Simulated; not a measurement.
# CH5SSb at 11 levels of theory: results, times and hardware

CH5SSb (SMILES C[S][SbH2]) has 8 atoms, and is taken here as neutral and with spin multiplicity 1. A run at the CCSD(T)/def2-TZVPP level (193 basis functions) finished in 1.9 min, on 2 threads of an Arm Neoverse V1. Every run below took under five minutes.

Neighbour distances: Sb–S 2.42 Å, C–S 1.81 Å, Sb–H 1.71 Å, C–H 1.09 Å. Single points, run with an electronic-structure code. Settings: core potential. Hardware for each run: 2 threads of an Arm Neoverse V1.

| Method | Basis | Energy (hartree) | Correlation energy (hartree) | HOMO–LUMO gap (eV) | Dipole (D) | Wall time | Notes |
| --- | --- | --- | --- | --- | --- | --- | --- |
| LDA | def2-TZVPP (193 functions) | −677.44903 | – | 3.58 | – | 2.0 s |  |
| revPBE-D4 | def2-TZVPP (193 functions) | −679.57221 | – | 3.76 | – | 2.9 s |  |
| B97M-V | def2-TZVPP (193 functions) | −679.48985 | – | 4.24 | – | 14 s |  |
| r²SCAN-D4 | def2-TZVPP (193 functions) | −679.63104 | – | 4.17 | 1.71 | 7.0 s | also forces |
| HSE06-D4 | def2-TZVPP (193 functions) | −679.39862 | – | 4.91 | – | 5.0 s |  |
| PBE0-D4 | def2-TZVPP (193 functions) | −679.41092 | – | 5.67 | – | 6.0 s |  |
| r²SCAN0-D4 | def2-TZVPP (193 functions) | −679.59207 | – | 5.96 | – | 7.5 s |  |
| B2PLYP | def2-TZVPP (193 functions) | −679.20953 | – | – | – | 8.5 s | 10 frozen orbitals |
| MP2 | def2-QZVPP (359 functions) | −678.59236 | −0.97861 | – | – | 21 s | 10 frozen orbitals |
| RPA@PBE | def2-TZVPP (193 functions) | −678.67818 | −1.12307 | – | – | 6.5 s | 10 frozen orbitals |
| CCSD(T) | def2-TZVPP (193 functions) | −678.36703 | −0.76889 | – | – | 1.9 min | 10 frozen orbitals |

At the same numerical settings on the same kind of machine, B2PLYP/def2-TZVPP took about 4.3 times as long as LDA/def2-TZVPP, RPA@PBE/def2-TZVPP about 3.3 times and CCSD(T)/def2-TZVPP about 57 times. No ratio to LDA/def2-TZVPP is drawn for r²SCAN-D4/def2-TZVPP or MP2/def2-QZVPP, since the runs differ in settings.

The CCSD(T)/def2-TZVPP run was launched with `dft run in.yaml --threads 2 --pin off --events-out ev --progress --plain --max-ram 4352MiB`.

Each time is the wall time of a single run on a host shared with other jobs, which makes it rough. The program was a development build of December 2026, and later builds may differ in speed. Unless noted, its times include a search for a lower state from other starts. The results hold for the settings shown, and need not be converged.
